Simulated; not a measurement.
# O2: results and run times by method

O2 has 2 atoms, and is taken here with a charge of −1 and with spin multiplicity 6, which need not be its ground state. A run at the CCSDT(Q)/aug-cc-pVTZ level (92 basis functions) needed 2.0 min, on one NVIDIA H100 GPU and 2 threads of an AMD EPYC 7R13 (Zen 3). Every run below took under five minutes.

Neighbour distances: O–O 1.20 Å. Single points, run with an electronic-structure code. Settings: aug-cc-pVTZ (92 functions); unrestricted.

| Method | Energy (hartree) | Correlation energy (hartree) | Wall time | Hardware | Notes |
| --- | --- | --- | --- | --- | --- |
| LDA | −148.76937 | – | 10 s | 1 × NVIDIA H100 + 2 threads, AMD EPYC 7R13 (Zen 3) |  |
| PBE | −149.70615 | – | 17 s | 1 × NVIDIA H100 + 2 threads, AMD EPYC 7R13 (Zen 3) |  |
| r²SCAN | −149.78697 | – | 19 s | 1 × NVIDIA H100 + 2 threads, AMD EPYC 7R13 (Zen 3) | also forces |
| HF | −149.20011 | – | 4.0 s | 1 thread, AMD EPYC 7R13 (Zen 3) |  |
| B3LYP | −149.84686 | – | 19 s | 1 × NVIDIA H100 + 2 threads, AMD EPYC 7R13 (Zen 3) |  |
| PBE0 | −149.69956 | – | 15 s | 1 × NVIDIA H100 + 2 threads, AMD EPYC 7R13 (Zen 3) | also forces |
| ωB97M-V | −149.78801 | – | 13 s | 1 × NVIDIA H100 + 2 threads, AMD EPYC 7R13 (Zen 3) | also forces |
| B2PLYP | −149.74660 | – | 14 s | 1 × NVIDIA H100 + 2 threads, AMD EPYC 7R13 (Zen 3) | 2 frozen orbitals |
| RPA@PBE | −149.80782 | −0.64179 | 17 s | 1 × NVIDIA H100 + 2 threads, AMD EPYC 7R13 (Zen 3) | 2 frozen orbitals |
| CCSD(T) | −149.59552 | −0.39541 | 22 s | 1 × NVIDIA H100 + 2 threads, AMD EPYC 7R13 (Zen 3) | 2 frozen orbitals; also forces |
| CCSDT(Q) | −149.59752 | −0.39740 | 2.0 min | 1 × NVIDIA H100 + 2 threads, AMD EPYC 7R13 (Zen 3) | 2 frozen orbitals |

No ratio to PBE is drawn for the higher levels, because of different settings or searches for a lower state. The highest filled level lies above zero in at least one run, where the extra charge is then held only by the finite basis. CCSDT(Q) lies 2.00 millihartree below CCSD(T). A busy host probably lengthened several of these runs.

The CCSDT(Q) run was launched with `dft run in.yaml --threads 2 --pin off --events-out ev --progress --plain --max-ram 24576MiB --backend cuda --devices 0, --max-vram 18GiB`.

Each time is the wall time of a single run on a shared host, where other jobs can slow it. Other jobs may have used the GPU too. The program was a development build of December 2026, and later builds may differ in speed. Unless noted, its times include a search for a lower state from other starts. The results hold for the settings shown, and need not be converged.
